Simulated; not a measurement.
PbI4: results and run times by method

The system is a crystal of composition PbI4. A run at the r²SCAN level (5 atoms, 6×6×6 k mesh) took 40 s, on 1 thread of an Intel Xeon 6975P-C (Granite Rapids). Every run below took under a minute.

Starting cell: 5 atoms, space group Immm, edges of 6.752 Å, angles of 115.5°, 109.8° and 103.4°, 46.87 Å³ per atom. Relaxation of cell and atoms, run with an electronic-structure code. Settings: plane waves to 420 eV with PAW; a 2×2×2 k mesh; no spin polarisation. PBE took 31 s on 1 thread of an Intel Xeon 6975P-C (Granite Rapids). Result: relaxed volume 62.25 Å³/atom, no gap.

Another cell: 5 atoms, space group Immm, edges of 7.729 Å, angles of 130.2°, 100.7° and 99.7°, 63.97 Å³ per atom. Single point with forces and stress, computed with an electronic-structure code. Settings: plane waves to 500 eV with PAW; a 6×6×6 k mesh; no spin polarisation. r²SCAN took 40 s on 1 thread of an Intel Xeon 6975P-C (Granite Rapids). Result: no gap, pressure −0.2 GPa, largest force 0.024 eV/Å.

The r²SCAN run was launched with:
    dft run input.yaml --threads 1 --pin off --max-ram 2560MiB --backend cpu --events-out ev --progress --plain --runs-dir out

Times are wall-clock times, each measured once on a host shared with other jobs, which makes it rough. The times of the program are those of a development build of December 2026. The 2×2×2 mesh is coarse, and a denser one would cost more. The results hold for the settings shown, and need not be converged.
